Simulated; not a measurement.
# CH7BN2 at 11 levels of theory: results, times and hardware

CH7BN2 has 11 atoms, and is taken here as neutral and with spin multiplicity 1. A run at the CCSD(T)/def2-TZVPP level (222 basis functions) finished in 2.0 min, on 2 threads of an Arm Neoverse V1. Every run below took under five minutes.

Neighbour distances include: C–N 1.42 to 1.52 Å, B–N 1.60 Å, B–C 1.57 Å, N–H 1.01 Å. Single points, run with an electronic-structure code. Each run used 2 threads of an Arm Neoverse V1.

| Method | Basis | Energy (hartree) | Correlation energy (hartree) | HOMO–LUMO gap (eV) | Dipole (D) | Wall time | Notes |
| --- | --- | --- | --- | --- | --- | --- | --- |
| LDA | def2-TZVPP (222 functions) | −175.15438 | – | 5.63 | – | 1.6 s |  |
| BLYP-D4 | def2-TZVPP (222 functions) | −176.66283 | – | 5.44 | – | 2.7 s |  |
| B97M-V | def2-TZVPP (222 functions) | −176.71891 | – | 6.18 | – | 12 s |  |
| r²SCAN-D4 | def2-TZVPP (222 functions) | −176.62413 | – | 6.59 | 3.36 | 6.5 s | also forces |
| BHLYP-D4 | def2-TZVPP (222 functions) | −176.62894 | – | 9.68 | – | 3.5 s |  |
| HSE06-D4 | def2-TZVPP (222 functions) | −176.51172 | – | 7.01 | – | 3.6 s |  |
| PBE0-D4 | def2-TZVPP (222 functions) | −176.52251 | – | 7.78 | – | 3.4 s |  |
| PBE-QIDH | def2-TZVPP (222 functions) | −176.49189 | – | – | – | 6.5 s | 4 frozen orbitals |
| MP2 | def2-QZVPP (438 functions) | −176.34959 | −0.76730 | – | – | 30 s | 4 frozen orbitals |
| RPA@PBE | def2-TZVPP (222 functions) | −176.71756 | −1.18194 | – | – | 6.5 s | 4 frozen orbitals |
| CCSD(T) | def2-TZVPP (222 functions) | −176.35694 | −0.78317 | – | – | 2.0 min | 4 frozen orbitals |

On like hardware and at like settings, PBE-QIDH/def2-TZVPP took about 4.1 times as long as LDA/def2-TZVPP, RPA@PBE/def2-TZVPP about 4.1 times and CCSD(T)/def2-TZVPP about 76 times. No ratio to LDA/def2-TZVPP is drawn for r²SCAN-D4/def2-TZVPP or MP2/def2-QZVPP, since the runs differ in settings.

The CCSD(T)/def2-TZVPP run was launched with `dft run in.yaml --threads 2 --pin off --events-out ev --progress --plain --max-ram 4352MiB`.

Times are wall-clock times, each measured once on a shared host, where other jobs can slow it. The program was a development build of December 2026, and later builds may differ in speed. Unless noted, its times include a search for a lower state from other starts. The results hold for the settings shown, and need not be converged.
